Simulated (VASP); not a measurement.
# What PBE and r²SCAN cost for IrNiO2

The system is a supercell of composition IrNiO2. A run at the r²SCAN+U level (4 atoms, 5×5×5 shifted k mesh) took 8.2 min in VASP, with 1 MPI rank on an Intel Xeon Platinum 8481C (Sapphire Rapids). Every run below took under ten minutes.

Cell: 4 atoms, edges of 3.559, 3.528 and 3.565 Å, angles of 91°, 89.8° and 89.2°, 11.19 Å³ per atom. Single points with forces, stress and populations, computed with VASP 6.6.1. Settings: plane waves to 520 eV with PAW (Ir, Ni, O); spin-polarised.
- PBE+U (5×5×5 mesh; U = 1.32 eV on Ni; also fields on a grid): 4.8 min with 1 MPI rank on an Intel Xeon Platinum 8488C (Sapphire Rapids); no gap, pressure 52.5 GPa, largest force 3.137 eV/Å, net moment 0.90 μB
- r²SCAN+U (5×5×5 shifted mesh; U = 2.28 eV on Ir, 1.41 eV on Ni): 8.2 min with 1 MPI rank on an Intel Xeon Platinum 8481C (Sapphire Rapids); no gap, pressure 47.0 GPa, largest force 2.959 eV/Å, net moment 1.91 μB

No cost ratio is given, since the runs differ in hardware and settings. The forces show that the atoms are well away from equilibrium. The time of r²SCAN+U includes a first step with PBE, which took 1.7 min.

Each step of the r²SCAN+U run was launched with `mpirun -np 1 vasp_std > vasp.out`.

Each time is the wall time of a single run on a host shared with other jobs, which makes it rough. The results hold for the settings shown, and need not be converged.
